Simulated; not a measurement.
# What PBE and r²SCAN cost for TaHO2

The system is a crystal of composition TaHO2. A run at the r²SCAN level (4 atoms, 12×12×10 k mesh) finished in 13 s, on 1 thread of an Intel Xeon Platinum 8259CL (Cascade Lake). Every run below took under a minute.

Starting cell: 4 atoms, space group P-3m1, edges of 3.421, 3.421 and 3.823 Å, angles of 90°, 90° and 120°, 9.68 Å³ per atom. Relaxation of cell and atoms, run with an electronic-structure code. Settings: plane waves to 420 eV with PAW; a 12×12×10 k mesh; no spin polarisation. PBE took 44 s on 1 thread of an Intel Xeon Platinum 8259CL (Cascade Lake). Result: relaxed volume 9.82 Å³/atom, gap 0.44 eV.

Another cell: 4 atoms, space group P-3m1, edges of 3.423, 3.423 and 3.870 Å, angles of 90°, 90° and 120°, 9.82 Å³ per atom. Single point with forces and stress, computed with an electronic-structure code. Settings: plane waves to 500 eV with PAW; a 12×12×10 k mesh; no spin polarisation. r²SCAN took 13 s on 1 thread of an Intel Xeon Platinum 8259CL (Cascade Lake). Result: gap 0.81 eV, pressure −5.7 GPa, largest force 0.205 eV/Å.

The r²SCAN run was launched with `dft run input.yaml --threads 1 --pin off --max-ram 2560MiB --backend cpu --events-out ev --progress --plain --runs-dir out`.

Each time is the wall time of a single run on a host shared with other jobs, which makes it rough. The times of the program are those of a development build of December 2026. Gaps are read on the k mesh, which can miss the band edges. Results belong to these settings; their convergence is not shown here.
